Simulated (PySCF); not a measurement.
# How long does r²SCAN take for NdH10O5?

NdH10O5 has 16 atoms, and is taken here with a charge of +3 and with spin multiplicity 1. A run at the r²SCAN level (153 basis functions) took 29 s in PySCF, on 4 threads of an Arm Neoverse V1, building on an earlier run. Every run below took under a minute.

Neighbour distances: Nd–O 2.38 to 2.42 Å, O–H 0.99 Å. Single points with forces, run with PySCF 2.14.0. Settings: Nd lcecp-1-SVP with ECP49, O def2-SVP, H def2-SVP (153 functions); density fitting; 3 f electrons in the core, outside the multiplicity; started from an earlier run. Each run used 4 threads of an Arm Neoverse V1.
- PBE: 21 s; energy −414.50104 hartree, HOMO–LUMO gap 6.06 eV
- revPBE: 22 s; energy −414.81256 hartree, HOMO–LUMO gap 6.11 eV
- M06-L: 30 s; energy −414.85780 hartree, HOMO–LUMO gap 6.88 eV
- r²SCAN: 29 s; energy −414.72156 hartree, HOMO–LUMO gap 6.77 eV

No ratio to PBE is drawn for M06-L or r²SCAN, because of a start from an earlier run.

The r²SCAN run was launched with `OMP_NUM_THREADS=4 python run.py`.

Each time is the wall time of a single run on a shared host, where other jobs can slow it. The results hold for the settings shown, and need not be converged.
